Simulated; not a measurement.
C2H4NaO at 2 levels of theory: results, times and hardware

C2H4NaO has 8 atoms, and is taken here with a charge of +1 and with spin multiplicity 1. A run at the r²SCAN-D4/def2-SVP level (77 basis functions) finished in 4.5 s, on 1 thread of an AMD EPYC (Zen 3). Every run below took under ten seconds.

Neighbour distances: Na–C 2.30 Å, C–C 1.25 Å, O–H 0.96 Å, C–H 1.07 to 1.14 Å. No bond of normal length joins C2H2Na and H2O, which come within 1.64 Å. Single points, computed with an electronic-structure code. Each run used 1 thread of an AMD EPYC (Zen 3).

Method     Basis                    Energy (hartree)  Wall time  Notes
r²SCAN-D4  def2-SVP (77 functions)  −315.52676        4.5 s      no search from other starts
HF         STO-3G (28 functions)    −310.60116        0.43 s

No ratio is drawn from the two times, since the runs differ in settings.

The r²SCAN-D4/def2-SVP run was launched with:
    dft run input.yaml --threads 1 --pin off --max-ram 2610MiB --events-out events.jsonl --progress --plain --runs-dir runs

Each time is the wall time of a single run on a shared host, where other jobs can slow it. The times of the program are those of a development build of December 2026. Unless noted, its times include a search for a lower state from other starts. The results hold for the settings shown, and need not be converged.
